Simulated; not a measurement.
CH8B2SSi at 2 levels of theory: results, times and hardware

CH8B2SSi (SMILES BC[SiH2]SB) has 13 atoms, and is taken here as neutral and with spin multiplicity 1. A run at the r²SCAN-D4/def2-SVP level (118 basis functions) needed 4.2 s, on 2 threads of an Arm Neoverse N1.

Neighbour distances include: Si–S 2.18 Å, B–S 1.75 Å, Si–C 1.91 Å, B–C 1.55 Å. Single points, run with an electronic-structure code. Hardware for each run: 2 threads of an Arm Neoverse N1.

Method     Basis                     Energy (hartree)  Wall time  Notes
r²SCAN-D4  def2-SVP (118 functions)  −779.91606        4.2 s      no search from other starts
HF         STO-3G (41 functions)     −769.64112        0.34 s

No cost ratio is given, since the runs differ in settings.

The r²SCAN-D4/def2-SVP run was launched with:
    dft run input.yaml --threads 2 --pin off --max-ram 4350MiB --events-out events.jsonl --progress --plain --runs-dir runs

Each time is the wall time of a single run on a shared host, where other jobs can slow it. The program was a development build of December 2026, and later builds may differ in speed. Unless noted, its times include a search for a lower state from other starts. The results hold for the settings shown, and need not be converged.
